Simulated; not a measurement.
# Sn5: results and run times by method

Sn5 has 5 atoms, and is taken here with a charge of −1 and with spin multiplicity 2. A run at the RPA@PBE/def2-TZVPD level (280 basis functions) took 67 s, on 4 threads of an Arm Neoverse N1, building on an earlier run. Every run below took under five minutes.

Neighbour distances: Sn–Sn 2.69 to 3.06 Å. Single points, computed with an electronic-structure code. Settings: unrestricted; no search from other starts. Each one ran with 4 threads of an Arm Neoverse N1.

| Method | Basis | Energy (hartree) | Correlation energy (hartree) | Wall time | Notes |
| --- | --- | --- | --- | --- | --- |
| BLYP-D4 | def2-TZVPD (280 functions) | −1071.50255 | – | 25 s | core potential; started from an earlier run |
| PBE-D4 | def2-TZVPD (280 functions) | −1071.74443 | – | 23 s | core potential; started from an earlier run; also forces |
| r²SCAN-D4 | def2-TZVPD (280 functions) | −1072.13219 | – | 46 s | core potential; started from an earlier run |
| HF | STO-3G (135 functions) | −29816.35739 | – | 43 s |  |
| BHLYP-D4 | def2-TZVPD (280 functions) | −1071.37243 | – | 85 s | core potential; started from an earlier run |
| PBE0-D4 | def2-TZVPD (280 functions) | −1071.76298 | – | 67 s | core potential; started from an earlier run |
| MP2 | def2-TZVPD (280 functions) | −1068.49596 | −1.57175 | 74 s | 20 frozen orbitals; core potential; started from an earlier run |
| RPA@PBE | def2-TZVPD (280 functions) | −1068.94493 | −2.12342 | 67 s | 20 frozen orbitals; core potential; started from an earlier run |

No ratio to PBE-D4/def2-TZVPD is drawn for the higher levels, since the runs differ in settings. The highest filled level lies above zero in at least one run, where the extra charge is then held only by the finite basis. ⟨S²⟩ of the unrestricted determinant reaches 2.27, against 0.75 for a pure spin state.

The RPA@PBE/def2-TZVPD run was launched with `dft run in.yaml --threads 4 --pin off --events-out ev --progress --plain --max-ram 8704MiB`.

Times are wall-clock times, each measured once on a host shared with other jobs, which makes it rough. The program was a development build of December 2026, and later builds may differ in speed. Results belong to these settings; their convergence is not shown here.
